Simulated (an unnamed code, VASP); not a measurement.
# How long does r²SCAN take for HgCd3Se4?

The system is a crystal of composition HgCd3Se4. A relaxation of cell and atoms at the r²SCAN+rVV10 level (8 atoms, 4×4×4 k mesh) took 18 min in VASP, with 1 MPI rank on an Intel Xeon.

Starting cell: 8 atoms, space group Pm-3m, edges of 5.639 Å, angles of 90°, 22.41 Å³ per atom. Relaxation of cell and atoms, computed with VASP 6.6.1. Settings: plane waves to 550 eV with PAW (Cd, Hg, Se); a 4×4×4 k mesh; no spin polarisation. r²SCAN+rVV10 took 18 min with 1 MPI rank on an Intel Xeon. Result: relaxed volume 22.91 Å³/atom, no gap.

The time of r²SCAN+rVV10 includes a first relaxation with PBE, which took 2.1 min.

Starting cell: 8 atoms, space group Pm-3m, edges of 6.066 Å, angles of 90°, 27.89 Å³ per atom. Relaxation of cell and atoms, computed with the unnamed code. Settings: plane waves to 420 eV with PAW; a 4×4×4 k mesh; no spin polarisation. PBEsol result: relaxed volume 22.41 Å³/atom, no gap.

Each step of the r²SCAN+rVV10 run was launched with `mpirun -np 1 vasp_std > vasp.out`.

Times are wall-clock times, each measured once on a host shared with other jobs, which makes it rough. Results belong to these settings; their convergence is not shown here.
